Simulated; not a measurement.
# How long does CCSD(T) take for CH7BrSi2?

CH7BrSi2 (SMILES [SiH3][SiH2]CBr) has 11 atoms, and is taken here as neutral and with spin multiplicity 1. A run at the CCSD(T)/def2-TZVPP level (261 basis functions) needed 2.8 min, on 4 threads of an Arm Neoverse V2. Every run below took under five minutes.

Neighbour distances include: C–Br 1.95 Å, Si–Si 2.35 Å, Si–C 1.88 Å, Si–H 1.49 Å. Single points, run with an electronic-structure code. Hardware for each run: 4 threads of an Arm Neoverse V2.

| Method | Basis | Energy (hartree) | Correlation energy (hartree) | HOMO–LUMO gap (eV) | Dipole (D) | Wall time | Notes |
| --- | --- | --- | --- | --- | --- | --- | --- |
| LDA | def2-TZVPP (261 functions) | −3189.18147 | – | 4.69 | – | 1.2 s |  |
| BLYP-D4 | def2-TZVPP (261 functions) | −3195.48802 | – | 4.73 | – | 1.9 s |  |
| B97M-V | def2-TZVPP (261 functions) | −3194.87526 | – | 5.29 | – | 10 s |  |
| r²SCAN-D4 | def2-TZVPP (261 functions) | −3195.39044 | – | 5.24 | 1.60 | 4.7 s | also forces |
| HF | aug-cc-pVTZ (366 functions) | −3192.30876 | – | – | 1.86 | 2.9 s | density fitting; also forces |
| HSE06-D4 | def2-TZVPP (261 functions) | −3194.88522 | – | 6.08 | – | 3.8 s |  |
| PBE0-D4 | def2-TZVPP (261 functions) | −3194.89759 | – | 6.85 | – | 3.4 s |  |
| ωB97X-V | def2-TZVPP (261 functions) | −3195.14852 | – | 11.23 | – | 8.5 s |  |
| PBE-QIDH | def2-TZVPP (261 functions) | −3194.40487 | – | – | – | 6.0 s | 20 frozen orbitals |
| MP2 | def2-QZVPP (496 functions) | −3193.37975 | −1.05374 | – | – | 21 s | 20 frozen orbitals |
| RPA@PBE | def2-TZVPP (261 functions) | −3193.42083 | −1.22377 | – | – | 5.5 s | 20 frozen orbitals |
| CCSD(T) | def2-TZVPP (261 functions) | −3193.04892 | −0.79211 | – | – | 2.8 min | 20 frozen orbitals |

With matching settings and hardware, PBE-QIDH/def2-TZVPP took about 4.8 times as long as LDA/def2-TZVPP, RPA@PBE/def2-TZVPP about 4.4 times and CCSD(T)/def2-TZVPP about 130 times. No ratio to LDA/def2-TZVPP is drawn for r²SCAN-D4/def2-TZVPP or MP2/def2-QZVPP, since the runs differ in settings.

The CCSD(T)/def2-TZVPP run was launched with `dft run in.yaml --threads 4 --pin off --events-out ev --progress --plain --max-ram 10444MiB`.

Times are wall-clock times, each measured once on a host shared with other jobs, which makes it rough. The times of the program are those of a development build of December 2026. Unless noted, its times include a search for a lower state from other starts. The results hold for the settings shown, and need not be converged.
